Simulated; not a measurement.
How long does full CI take for GaSi?

GaSi has 2 atoms, and is taken here with a charge of +1 and with spin multiplicity 3, which need not be its ground state. A run at the full CI/cc-pVDZ level (45 basis functions) finished in 18 s, on 1 thread of an Arm Neoverse V2. Every run below took under a minute.

Neighbour distances: Ga–Si 2.40 Å. Single points, computed with an electronic-structure code. Each run used 1 thread of an Arm Neoverse V2.

Method    Basis                     Energy (hartree)  Correlation energy (hartree)  Wall time  Notes
PBE       cc-pVDZ (45 functions)    −2213.51410       –                             5.5 s      unrestricted
revPBE    cc-pVDZ (45 functions)    −2213.75843       –                             5.5 s      unrestricted
r²SCAN    cc-pVDZ (45 functions)    −2213.89957       –                             15 s       unrestricted
HF        cc-pVDZ (45 functions)    −2211.83652       –                             2.8 s      unrestricted
B3LYP     cc-pVDZ (45 functions)    −2214.01917       –                             8.0 s      unrestricted
PBE0      cc-pVDZ (45 functions)    −2213.57320       –                             6.5 s      unrestricted
ωB97M-V   cc-pVDZ (45 functions)    −2213.83086       –                             23 s       unrestricted
B2PLYP    cc-pVDZ (45 functions)    −2213.41251       –                             7.5 s      19 frozen orbitals; unrestricted
MP2       def2-SVPD (62 functions)  −2227.20675       −0.08060                      3.8 s      19 frozen orbitals; unrestricted; scalar-relativistic
RPA@PBE   cc-pVDZ (45 functions)    −2212.00436       −0.20183                      11 s       19 frozen orbitals; unrestricted
CCSD(T)   cc-pVDZ (45 functions)    −2211.94826       −0.11909                      5.5 s      19 frozen orbitals; unrestricted
CCSDT(Q)  cc-pVDZ (45 functions)    −2211.95059       −0.12141                      9.5 s      19 frozen orbitals; unrestricted
full CI   cc-pVDZ (45 functions)    −2211.95039       –                             18 s       19 frozen orbitals; restricted open-shell

No ratio to PBE/cc-pVDZ is drawn for the higher levels, because of different settings or searches for a lower state. Some correlated runs don't start from the lowest Hartree–Fock determinant. ⟨S²⟩ of the unrestricted determinant reaches 2.29, against 2.00 for a pure spin state. CCSDT(Q)/cc-pVDZ lies 2.33 millihartree below CCSD(T)/cc-pVDZ. The T1 diagnostic reaches 0.088, so coupled cluster is less dependable here than usual.

The full CI/cc-pVDZ run was launched with:
    dft run in.yaml --threads 1 --pin off --events-out ev --progress --plain --max-ram 2393MiB

Each time is the wall time of a single run on a host shared with other jobs, which makes it rough. The program was a development build of December 2026, and later builds may differ in speed. Unless noted, its times include a search for a lower state from other starts. Results belong to these settings; their convergence is not shown here.
